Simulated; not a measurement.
# How long does PBE0 take for GaH2ClF?

GaH2ClF has 5 atoms, and is taken here as neutral and with spin multiplicity 2. A geometry optimisation at the PBE0-D4/def2-SVP level (74 basis functions) needed 26 s, on 2 threads of an Arm Neoverse V2. Every run below took under a minute.

Neighbour distances at the start: Cl–F 1.59 Å, Ga–H 1.59 Å. No bond of normal length joins GaH2 and ClF, which come within 3.43 Å. Geometry optimisation, computed with an electronic-structure code. Settings: def2-SVP (74 functions); unrestricted. PBE0-D4 took 26 s on 2 threads of an Arm Neoverse V2. Result: energy −2485.04841 hartree, dipole 3.34 D.

Neighbour distances at the start: Cl–F 1.61 Å, Ga–H 1.60 Å. No bond of normal length joins GaH2 and ClF, which come within 3.43 Å. Geometry optimisation, computed with an electronic-structure code. Settings: def2-SVP (74 functions); unrestricted. PBE took 24 s on 2 threads of an Arm Neoverse V1. Result: energy −2484.96352 hartree, dipole 4.54 D.

The PBE0-D4 run was launched with `dft run input.yaml --threads 2 --pin off --max-ram 3072MiB --backend cpu --events-out ev --progress --plain --runs-dir out`.

Times are wall-clock times, each measured once on a shared host, where other jobs can slow it. The times of the program are those of a development build of December 2026. Unless noted, its times include a search for a lower state from other starts. Results belong to these settings; their convergence is not shown here.
